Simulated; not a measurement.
# What r²SCAN and CCSD(T) cost for C4H6F2OS

C4H6F2OS (SMILES CC(=O)C(S)C(F)F) has 14 atoms, and is taken here as neutral and with spin multiplicity 1. A run at the CCSD(T)/def2-SVP level (146 basis functions) needed 41 s, on 4 threads of an Arm Neoverse V2.

Neighbour distances include: C–S 1.81 Å, C–F 1.34 to 1.36 Å, C–O 1.21 Å, C–C 1.50 to 1.53 Å. Single points, computed with an electronic-structure code. Each one ran with 4 threads of an Arm Neoverse V2.
- PBE0 (def2-SVPD, 224 functions; also forces): 6.6 s; energy −828.13260 hartree, HOMO–LUMO gap 5.90 eV, dipole 1.92 D
- MP2 (def2-TZVPP, 343 functions; 12 frozen orbitals): 9.6 s; energy −827.98638 hartree, correlation energy −1.56131 hartree
- CCSD(T) (def2-SVP, 146 functions; 12 frozen orbitals): 41 s; energy −827.08814 hartree, correlation energy −1.31512 hartree

No ratio to PBE0/def2-SVPD is drawn for MP2/def2-TZVPP or CCSD(T)/def2-SVP, since the runs differ in settings.

Another geometry was used too. Neighbour distances include: C–S 1.83 Å, C–F 1.35 to 1.36 Å, C–O 1.20 Å, C–C 1.49 to 1.54 Å. Single point, computed with an electronic-structure code. Settings: def2-SVP (146 functions); no search from other starts. r²SCAN-D4 took 1.9 s on 4 threads of an Arm Neoverse V2. Result: energy −828.44691 hartree.

The CCSD(T)/def2-SVP run was launched with `dft run input.yaml --threads 4 --pin off --max-ram 7830MiB --events-out events.jsonl --progress --plain --runs-dir runs`.

Each time is the wall time of a single run on a host shared with other jobs, which makes it rough. The program was a development build of December 2026, and later builds may differ in speed. Unless noted, its times include a search for a lower state from other starts. The results hold for the settings shown, and need not be converged.
